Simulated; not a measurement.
# The cost of calculations on C7H5BrO2Ru

C7H5BrO2Ru has 16 atoms, and is taken here with a charge of +1 and with spin multiplicity 2. A run at the PBE0-D4/def2-TZVP level (397 basis functions) needed 52 s, on 4 threads of an Intel Xeon Platinum 8259CL (Cascade Lake). Every run below took under a minute.

Neighbour distances include: Ru–Br 2.53 Å, Ru–C 1.86 to 2.30 Å, C–O 1.16 Å, C–C 1.43 to 1.45 Å. Single points, computed with an electronic-structure code. Settings: def2-TZVP (397 functions); unrestricted; no search from other starts; core potential. Each one ran with 4 threads of an Intel Xeon Platinum 8259CL (Cascade Lake).

| Method | Energy (hartree) | Wall time | Notes |
| --- | --- | --- | --- |
| PBE-D4 | −3088.46694 | 17 s | started from an earlier run |
| r²SCAN-D4 | −3089.09816 | 30 s | started from an earlier run |
| PBE0-D4 | −3088.49439 | 52 s |  |

No ratio to PBE-D4 is drawn for r²SCAN-D4 or PBE0-D4, because of different settings or a start from an earlier run.

The PBE0-D4 run was launched with `dft run in.yaml --threads 4 --pin off --events-out ev --progress --plain --max-ram 6963MiB`.

Each time is the wall time of a single run on a host shared with other jobs, which makes it rough. The program was a development build of December 2026, and later builds may differ in speed. The results hold for the settings shown, and need not be converged.
